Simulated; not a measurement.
# C22H24S3Si2 at 2 levels of theory: results, times and hardware

C22H24S3Si2 has 51 atoms, and is taken here with a charge of −1 and with spin multiplicity 2. A run at the PBE0-D4/def2-TZVP level (1011 basis functions) finished in 19 s, on one NVIDIA H100 GPU and 2 threads of an AMD EPYC 7R13 (Zen 3).

Neighbour distances: C–S 1.75 to 1.76 Å, Si–C 1.85 to 1.89 Å, C–C 1.24 to 1.44 Å, C–H 1.10 to 1.11 Å. Single points, run with an electronic-structure code. Settings: def2-TZVP (1011 functions); unrestricted; no search from other starts; density fitting. Each run used one NVIDIA H100 GPU and 2 threads of an AMD EPYC 7R13 (Zen 3).
- PBE-D4 (started from an earlier run): 12 s; energy −2624.90747 hartree
- PBE0-D4: 19 s; energy −2625.12101 hartree

No cost ratio is given, since the runs differ in settings. The highest filled level lies above zero in at least one run, where the extra charge is then held only by the finite basis.

The PBE0-D4 run was launched with `dft run in.yaml --threads 2 --pin off --events-out ev --progress --plain --max-ram 32768MiB --backend cuda --devices 0, --max-vram 18GiB`.

Times are wall-clock times, each measured once on a host shared with other jobs, which makes it rough. Other jobs may have used the GPU too. The times of the program are those of a development build of December 2026. The results hold for the settings shown, and need not be converged.
